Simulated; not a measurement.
# Timings for Pt54: PBE, r²SCAN and more

The system is a slab of composition Pt54. A run at the r²SCAN level (54 atoms, 4×3×1 k mesh) needed 7.0 min, on 8 threads of an Intel Xeon Platinum 8259CL (Cascade Lake). Every run below took under ten minutes.

Cell: 54 atoms, edges of 8.324, 13.014 and 23.111 Å, angles of 90°. Single points with forces, computed with an electronic-structure code. Settings: a 4×3×1 k mesh; no spin polarisation. Hardware for each run: 8 threads of an Intel Xeon Platinum 8259CL (Cascade Lake).

| Method | Basis | Gap (eV) | Largest force (eV/Å) | Wall time |
| --- | --- | --- | --- | --- |
| PBE-D3(BJ) | PAW, 420 eV | none | 0.855 | 3.5 min |
| RPBE | PAW, 420 eV | none | 0.936 | 3.3 min |
| r²SCAN | PAW, 500 eV | none | 0.853 | 7.0 min |

No ratio to PBE-D3(BJ) is drawn for r²SCAN, since the runs differ in settings. The forces show that the atoms are well away from equilibrium.

The r²SCAN run was launched with `dft run input.yaml --threads 8 --pin off --max-ram 24576MiB --backend cpu --events-out ev --progress --plain --runs-dir out`.

Times are wall-clock times, each measured once on a host shared with other jobs, which makes it rough. The times of the program are those of a development build of December 2026. Results belong to these settings; their convergence is not shown here.
